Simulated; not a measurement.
# Ga63P64H: results and run times by method

The system is a supercell of composition Ga63P64H with a charge of −2 per cell. A run at the HSE06 level (128 atoms, 1×1×1 shifted k mesh) needed 95 s, on one NVIDIA H100 GPU and 4 threads of an AMD EPYC 7R13 (Zen 3), building on an earlier run. Every run below took under five minutes.

Cell: 128 atoms, edges of 15.420 Å, angles of 60°, 20.25 Å³ per atom. Single points with forces, computed with an electronic-structure code. Settings: no spin polarisation. Hardware for each run: one NVIDIA H100 GPU and 4 threads of an AMD EPYC 7R13 (Zen 3).

| Method | Basis | k mesh | Gap (eV) | Largest force (eV/Å) | Wall time | Notes |
| --- | --- | --- | --- | --- | --- | --- |
| PBE | PAW (an earlier set), 420 eV | 2×2×2 shifted | 1.44 | 0.160 | 37 s | started from an earlier run; also populations and analysis of states |
| r²SCAN | PAW (an earlier set), 500 eV | 2×2×2 shifted | 1.68 | 0.265 | 18 s |  |
| HSE06 | PAW (an earlier set), 420 eV | 1×1×1 shifted | 2.09 | 0.258 | 95 s | started from an earlier run; also populations and analysis of states |

No ratio to PBE is drawn for r²SCAN or HSE06, since the runs differ in settings.

Each time is the wall time of a single run on a shared host, where other jobs can slow it. Other jobs may have used the GPU too. The times of the program are those of a development build of December 2026. Gaps lie between the cell's highest filled and lowest empty level on the k mesh. The results hold for the settings shown, and need not be converged.
